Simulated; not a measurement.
# What PBE and CCSD(T) cost for AlHOCl

AlHOCl has 4 atoms, and is taken here with a charge of −1 and with spin multiplicity 1. A run at the CCSD(T)/def2-TZVPPD level (156 basis functions) needed 23 s, on 2 threads of an Arm Neoverse V1. Every run below took under a minute.

Neighbour distances: Al–O 1.64 Å, O–H 1.00 Å. No bond of normal length joins AlHO and Cl, which come within 1.96 Å. Single points, computed with an electronic-structure code. Settings: def2-TZVPPD (156 functions). Each one ran with 2 threads of an Arm Neoverse V1.

| Method | Energy (hartree) | Correlation energy (hartree) | HOMO–LUMO gap (eV) | Wall time | Notes |
| --- | --- | --- | --- | --- | --- |
| PBE-D4 | −778.24665 | – | – | 1.8 s |  |
| r²SCAN-D4 | −778.54759 | – | – | 4.3 s |  |
| B3LYP-D4 | −778.69446 | – | – | 3.3 s |  |
| PBE0-D4 | −778.29823 | – | 4.35 | 3.5 s |  |
| ωB97M-V | −778.58886 | – | – | 8.5 s |  |
| CCSD(T) | −777.59556 | −0.56503 | – | 23 s | 11 frozen orbitals |

At the same numerical settings on the same kind of machine, r²SCAN-D4 took about 2.4 times as long as PBE-D4, ωB97M-V about 4.7 times and CCSD(T) about 12 times.

The CCSD(T) run was launched with `dft run in.yaml --threads 2 --pin off --events-out ev --progress --plain --max-ram 4352MiB`.

Times are wall-clock times, each measured once on a shared host, where other jobs can slow it. The times of the program are those of a development build of December 2026. Unless noted, its times include a search for a lower state from other starts. The results hold for the settings shown, and need not be converged.
